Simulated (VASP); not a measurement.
# How long does r²SCAN take for LiLa2VO6?

The system is a crystal of composition LiLa2VO6. A relaxation of cell and atoms at the r²SCAN level (10 atoms, 4×4×4 k mesh) finished in 49 min in VASP, with 1 MPI rank on an AMD EPYC (Zen 5).

Starting cell: 10 atoms, space group Fm-3m, edges of 5.465 Å, angles of 60°, 11.54 Å³ per atom. Relaxations of cell and atoms, computed with VASP 6.6.1. Settings: no spin polarisation.

| Method | Basis | k mesh | Relaxed volume (Å³/atom) | Gap (eV) | Wall time | Hardware |
| --- | --- | --- | --- | --- | --- | --- |
| LDA | PAW (La, Li_sv, O, V_sv), 600 eV | 6×6×6 | 10.66 | 1.60 | 6.4 min | 2 MPI ranks, Intel Xeon Platinum 8259CL (Cascade Lake) |
| PBEsol | PAW (La, Li_sv, O, V_sv), 750 eV | 4×4×4 | 10.98 | 1.65 | 9.4 min | 1 MPI rank, AMD EPYC 7R13 (Zen 3) |
| r²SCAN | PAW (La, Li_sv, O, V_sv), 830 eV | 4×4×4 | 11.23 | 2.05 | 49 min | 1 MPI rank, AMD EPYC (Zen 5) |

No ratio to LDA is drawn for r²SCAN, since the runs differ in hardware and settings. The time of r²SCAN includes a first relaxation with PBE, which took 5.3 min.

Each step of the r²SCAN run was launched with `mpirun -np 1 vasp_std > vasp.out`.

Times are wall-clock times, each measured once on a shared host, where other jobs can slow it. Gaps are read on the k mesh, which can miss the band edges. The results hold for the settings shown, and need not be converged.
